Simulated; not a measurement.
# The cost of calculations on C6H5NOSi

C6H5NOSi (SMILES C#C[SiH]1OC=CC1C#N) has 14 atoms, and is taken here as neutral and with spin multiplicity 1. A run at the CCSD(T)/def2-SVP level (155 basis functions) took 40 s, on 4 threads of an Arm Neoverse V2. Every run below took under a minute.

Neighbour distances include: Si–O 1.72 Å, Si–C 1.82 to 1.94 Å, C–O 1.37 Å, C–N 1.17 Å. Single points, run with an electronic-structure code. Hardware for each run: 4 threads of an Arm Neoverse V2.
- MP2 (def2-TZVPP, 360 functions; 13 frozen orbitals): 12 s; energy −649.92348 hartree, correlation energy −1.45440 hartree
- CCSD(T) (def2-SVP, 155 functions; 13 frozen orbitals): 40 s; energy −649.23388 hartree, correlation energy −1.28673 hartree

No ratio is drawn from the two times, since the runs differ in settings.

Another geometry was used too. Neighbour distances include: Si–O 1.65 Å, Si–C 1.85 to 1.94 Å, C–O 1.37 Å, C–N 1.14 Å. Single point, computed with an electronic-structure code. Settings: def2-SVP (155 functions); no search from other starts. r²SCAN-D4 took 2.1 s on 4 threads of an Arm Neoverse V2. Result: energy −650.45281 hartree.

The CCSD(T)/def2-SVP run was launched with `dft run input.yaml --threads 4 --pin off --max-ram 7830MiB --events-out events.jsonl --progress --plain --runs-dir runs`.

Times are wall-clock times, each measured once on a shared host, where other jobs can slow it. The program was a development build of December 2026, and later builds may differ in speed. Unless noted, its times include a search for a lower state from other starts. Results belong to these settings; their convergence is not shown here.
